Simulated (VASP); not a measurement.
# KNiO2 at 2 levels of theory: results, times and hardware

The system is a crystal of composition KNiO2. A run at the r²SCAN+U level (4 atoms, 7×7×7 k mesh) finished in 23 min in VASP, with 1 MPI rank on an Intel Xeon Platinum 8488C (Sapphire Rapids).

Cell: 4 atoms, space group R-3m, edges of 5.897 Å, angles of 30.4°, 11.66 Å³ per atom. Single points with forces, stress and populations, run with VASP 6.6.1. Settings: a 7×7×7 k mesh; spin-polarised.
- PBE+U (plane waves to 600 eV with PAW (K_sv, Ni, O); U = 6 eV on Ni): 6.1 min with 1 MPI rank on an Intel Xeon 6975P-C (Granite Rapids); no gap, pressure 4.9 GPa, largest force 2.260 eV/Å, net moment 1.00 μB
- r²SCAN+U (plane waves to 660 eV with PAW (K_sv, Ni, O); U = 1 eV on Ni): 23 min with 1 MPI rank on an Intel Xeon Platinum 8488C (Sapphire Rapids); no gap, pressure −2.1 GPa, largest force 2.911 eV/Å, net moment 1.00 μB

No cost ratio is given, since the runs differ in hardware and settings. The forces show that the atoms are well away from equilibrium. The time of r²SCAN+U includes a first step with PBE, which took 8.0 min. A busy host probably lengthened the run of r²SCAN+U.

Each step of the r²SCAN+U run was launched with `mpirun -np 1 vasp_std > vasp.out`.

Each time is the wall time of a single run on a shared host, where other jobs can slow it. The results hold for the settings shown, and need not be converged.
